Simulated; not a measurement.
How long does CCSD(T) take for C2H4MgSi?

C2H4MgSi has 8 atoms, and is taken here as neutral and with spin multiplicity 1. A run at the CCSD(T)/def2-TZVPP level (192 basis functions) took 1.7 min, on 2 threads of an Intel Xeon at 2.5 GHz. Every run below took under five minutes.

Neighbour distances include: Mg–Si 2.50 Å, Si–C 1.72 to 1.86 Å, Mg–C 2.03 to 2.13 Å, Si–H 1.49 Å. Single points, computed with an electronic-structure code. Settings: def2-TZVPP (192 functions). Each one ran with 2 threads of an Intel Xeon at 2.5 GHz.

Method     Energy (hartree)  Correlation energy (hartree)  HOMO–LUMO gap (eV)  Wall time  Notes
PBE-D4     −567.76629        –                             –                   4.3 s
r²SCAN-D4  −568.04003        –                             –                   9.1 s
B3LYP-D4   −568.19172        –                             –                   6.5 s
PBE0-D4    −567.81645        –                             3.67                7.0 s
ωB97M-V    −568.06476        –                             –                   18 s
CCSD(T)    −567.25593        −0.72139                      –                   1.7 min    8 frozen orbitals

At the same numerical settings on the same kind of machine, r²SCAN-D4 took about 2.1 times as long as PBE-D4, ωB97M-V about 4.0 times and CCSD(T) about 23 times.

The CCSD(T) run was launched with:
    dft run in.yaml --threads 2 --pin off --events-out ev --progress --plain --max-ram 4352MiB

Each time is the wall time of a single run on a shared host, where other jobs can slow it. The times of the program are those of a development build of December 2026. Unless noted, its times include a search for a lower state from other starts. The results hold for the settings shown, and need not be converged.
